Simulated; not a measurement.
# C4HO at 4 levels of theory: results, times and hardware

C4HO (SMILES C#CC#C[O-]) has 6 atoms, and is taken here with a charge of −1 and with spin multiplicity 1. A run at the CCSD(T)/def2-SVPD level (111 basis functions) took 4.2 s, on 2 threads of an Arm Neoverse V1. Every run below took under ten seconds.

Neighbour distances: C–O 1.22 Å, C–C 1.24 to 1.35 Å, C–H 1.07 Å. Single points, computed with an electronic-structure code. Each run used 2 threads of an Arm Neoverse V1.
- PBE0 (def2-TZVPD, 196 functions; also forces): 4.5 s; energy −228.01025 hartree, HOMO–LUMO gap 4.70 eV
- MP2 (def2-TZVPPD, 204 functions; 5 frozen orbitals): 4.5 s; energy −227.76410 hartree, correlation energy −0.85450 hartree
- CCSD(T) (def2-SVPD, 111 functions; 5 frozen orbitals): 4.2 s; energy −227.42158 hartree, correlation energy −0.76728 hartree

No ratio to PBE0/def2-TZVPD is drawn for MP2/def2-TZVPPD or CCSD(T)/def2-SVPD, since the runs differ in settings.

Another geometry was used too. Neighbour distances: C–O 1.22 Å, C–C 1.22 to 1.34 Å, C–H 1.05 Å. Single point, run with an electronic-structure code. Settings: def2-SVPD (111 functions); no search from other starts. r²SCAN-D4 took 2.4 s on 2 threads of an Arm Neoverse V1. Result: energy −227.90146 hartree.

The CCSD(T)/def2-SVPD run was launched with `dft run input.yaml --threads 2 --pin off --max-ram 4350MiB --events-out events.jsonl --progress --plain --runs-dir runs`.

Each time is the wall time of a single run on a host shared with other jobs, which makes it rough. The times of the program are those of a development build of December 2026. Unless noted, its times include a search for a lower state from other starts. Results belong to these settings; their convergence is not shown here.
